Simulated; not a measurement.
C4HF7O at 11 levels of theory: results, times and hardware

C4HF7O (SMILES FC1C(F)(F)OC(F)(F)C1(F)F) has 13 atoms, and is taken here as neutral and with spin multiplicity 1. A run at the CCSD(T)/def2-TZVPP level (386 basis functions) finished in 26 s, on one NVIDIA H100 GPU and 4 threads of an AMD EPYC 7R13 (Zen 3). Every run below took under a minute.

Neighbour distances: C–F 1.32 to 1.35 Å, C–O 1.38 to 1.39 Å, C–C 1.52 to 1.55 Å, C–H 1.09 Å. Single points, computed with an electronic-structure code. Each run used one NVIDIA H100 GPU and 4 threads of an AMD EPYC 7R13 (Zen 3).

Method        Basis                       Energy (hartree)  Correlation energy (hartree)  HOMO–LUMO gap (eV)  Dipole (D)  Wall time  Notes
LDA           def2-TZVPP (386 functions)  −921.27477        –                             7.38                –           3.6 s
revPBE-D4     def2-TZVPP (386 functions)  −927.28228        –                             7.55                –           2.6 s
B97M-V        def2-TZVPP (386 functions)  −927.28900        –                             8.43                –           5.0 s
r²SCAN-D4     def2-TZVPP (386 functions)  −927.16468        –                             8.24                1.39        3.3 s      also forces
CAM-B3LYP-D4  def2-TZVPP (386 functions)  −927.32013        –                             13.00               –           2.7 s
HSE06-D4      def2-TZVPP (386 functions)  −926.61847        –                             9.58                –           3.7 s
PBE0-D4       def2-TZVPP (386 functions)  −926.65726        –                             10.38               –           3.7 s
PBE-QIDH      def2-TZVPP (386 functions)  −926.52737        –                             –                   –           4.7 s      12 frozen orbitals
MP2           def2-QZVPP (714 functions)  −926.23016        −2.80292                      –                   –           5.5 s      12 frozen orbitals
RPA@PBE       def2-TZVPP (386 functions)  −927.08214        −3.84876                      –                   –           5.5 s      12 frozen orbitals
CCSD(T)       def2-TZVPP (386 functions)  −926.06309        −2.67469                      –                   –           26 s       12 frozen orbitals

No ratio to LDA/def2-TZVPP is drawn for the higher levels, because of different settings or a GPU on a shared host.

The CCSD(T)/def2-TZVPP run was launched with:
    dft run in.yaml --threads 4 --pin off --events-out ev --progress --plain --max-ram 66560MiB --backend cuda --devices 0, --max-vram 37GiB

Times are wall-clock times, each measured once on a shared host, where other jobs can slow it. Other jobs may have used the GPU too. The times of the program are those of a development build of December 2026. Unless noted, its times include a search for a lower state from other starts. Results belong to these settings; their convergence is not shown here.
